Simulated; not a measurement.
# Mo3S7 at 5 levels of theory: results, times and hardware

Mo3S7 has 10 atoms, and is taken here with a charge of −1 and with spin multiplicity 2. A run at the MP2/def2-SVPD level (291 basis functions) needed 52 s, on 6 threads of an Intel Xeon at 2.7 GHz, building on an earlier run. Every run below took under a minute.

Neighbour distances: Mo–Mo 2.40 to 3.17 Å, Mo–S 2.13 to 2.36 Å. Single points, run with an electronic-structure code. Settings: unrestricted; no search from other starts; core potential; started from an earlier run. Hardware for each run: 6 threads of an Intel Xeon at 2.7 GHz.
- LDA (def2-SVP, 219 functions): 3.9 s; energy −2981.83221 hartree
- PBE-D4 (def2-SVP, 219 functions; also forces): 8.0 s; energy −2990.63039 hartree
- r²SCAN-D4 (def2-SVP, 219 functions): 18 s; energy −2991.62294 hartree
- PBE0-D4 (def2-SVP, 219 functions): 16 s; energy −2990.64292 hartree
- MP2 (def2-SVPD, 291 functions; 35 frozen orbitals): 52 s; energy −2986.88881 hartree, correlation energy −2.13980 hartree

No ratio to PBE-D4/def2-SVP is drawn for r²SCAN-D4/def2-SVP, PBE0-D4/def2-SVP or MP2/def2-SVPD, since the runs differ in settings. ⟨S²⟩ of the unrestricted determinant reaches 4.30, against 0.75 for a pure spin state.

The MP2/def2-SVPD run was launched with `dft run in.yaml --threads 6 --pin off --events-out ev --progress --plain --max-ram 7833MiB`.

Times are wall-clock times, each measured once on a shared host, where other jobs can slow it. The program was a development build of December 2026, and later builds may differ in speed. The results hold for the settings shown, and need not be converged.
